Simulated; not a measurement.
# The cost of calculations on KLaS2

The system is a crystal of composition KLaS2. A run at the HSE06 level (4 atoms, 4×4×4 k mesh) finished in 90 s, on 2 threads of an Arm Neoverse V2. Every run below took under five minutes.

Cell: 4 atoms, space group P4/mmm, edges of 4.324, 4.324 and 5.845 Å, angles of 90°, 27.32 Å³ per atom. Single points with forces, stress, bands on a path and fields on a grid, run with an electronic-structure code. Settings: no spin polarisation. Each one ran with 2 threads of an Arm Neoverse V2.

| Method | Basis | k mesh | Gap (eV) | Pressure (GPa) | Wall time |
| --- | --- | --- | --- | --- | --- |
| PBE | PAW, 420 eV | 6×6×4 | 0.68 | 0.3 | 4.3 s |
| r²SCAN | PAW, 500 eV | 6×6×4 | 0.93 | 0.0 | 7.0 s |
| HSE06 | PAW, 420 eV | 4×4×4 | 1.36 | −0.3 | 90 s |
| r²SCAN0 | PAW, 500 eV | 4×4×4 | 2.24 | −0.4 | 2.0 min |
| r²SCANh | PAW, 500 eV | 4×4×4 | 1.43 | −0.2 | 1.7 min |

No ratio to PBE is drawn for the higher levels, since the runs differ in settings.

The starting cell is the same as above. Relaxation of cell and atoms, computed with an electronic-structure code. Settings: plane waves to 420 eV with PAW; a 4×4×4 k mesh; no spin polarisation. HSE06 took 2.2 min on 2 threads of an Arm Neoverse V2. Result: relaxed volume 27.18 Å³/atom, gap 1.37 eV.

Starting cell: 4 atoms, space group P4/mmm, edges of 4.338, 4.338 and 5.850 Å, angles of 90°, 27.52 Å³ per atom. Relaxations of cell and atoms, run with an electronic-structure code. Settings: a 6×6×4 k mesh; no spin polarisation. Each one ran with 2 threads of an Arm Neoverse V2.

| Method | Basis | Relaxed volume (Å³/atom) | Gap (eV) | Wall time | Notes |
| --- | --- | --- | --- | --- | --- |
| PBEsol | PAW, 420 eV | 26.33 | 0.51 | 10 s | also fields on a grid |
| r²SCAN | PAW, 500 eV | 27.32 | 0.93 | 17 s |  |

No cost ratio is given, since the runs differ in settings.

The HSE06 (single point) run was launched with `dft run input.yaml --threads 2 --pin off --max-ram 2211MiB --backend cpu --events-out ev --progress --plain --runs-dir out`.

Each time is the wall time of a single run on a host shared with other jobs, which makes it rough. The program was a development build of December 2026, and later builds may differ in speed. Gaps are read on the k mesh, which can miss the band edges. The results hold for the settings shown, and need not be converged.
